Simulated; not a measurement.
# The cost of calculations on LiLaSO

The system is a crystal of composition LiLaSO. A run at the HSE06 level (8 atoms, 4×4×2 k mesh) finished in 82 s, on 4 threads of an Arm Neoverse V1. Every run below took under five minutes.

Cell: 8 atoms, space group P4/nmm, edges of 4.015, 4.015 and 8.754 Å, angles of 90°, 17.64 Å³ per atom. Single points with forces, stress and bands on a path, run with an electronic-structure code. Settings: no spin polarisation. Each run used 4 threads of an Arm Neoverse V1.
- PBE (plane waves to 420 eV with PAW; 6×6×4 mesh): 6.6 s; gap 3.17 eV, pressure 0.6 GPa, largest force 0.080 eV/Å
- r²SCAN (plane waves to 500 eV with PAW; 6×6×4 mesh): 8.0 s; gap 3.67 eV, pressure 0.0 GPa, largest force 0.000 eV/Å
- HSE06 (plane waves to 420 eV with PAW; 4×4×2 mesh; also fields on a grid): 82 s; gap 4.17 eV, pressure −0.9 GPa, largest force 0.250 eV/Å
- PBE0 (plane waves to 420 eV with PAW; 4×4×2 mesh; also fields on a grid): 84 s; gap 4.88 eV, pressure −0.8 GPa, largest force 0.233 eV/Å

No ratio to PBE is drawn for r²SCAN, HSE06 or PBE0, since the runs differ in settings.

Starting cell: 8 atoms, space group P4/nmm, edges of 4.024, 4.024 and 8.784 Å, angles of 90°, 17.78 Å³ per atom. Relaxation of cell and atoms, run with an electronic-structure code. Settings: plane waves to 500 eV with PAW; a 6×6×4 k mesh; no spin polarisation. r²SCAN took 42 s on 4 threads of an Arm Neoverse V1. Result: relaxed volume 17.64 Å³/atom, gap 3.67 eV.

The HSE06 run was launched with `dft run input.yaml --threads 4 --pin off --max-ram 5529MiB --backend cpu --events-out ev --progress --plain --runs-dir out`.

Each time is the wall time of a single run on a host shared with other jobs, which makes it rough. The program was a development build of December 2026, and later builds may differ in speed. Gaps are read on the k mesh, which can miss the band edges. The results hold for the settings shown, and need not be converged.
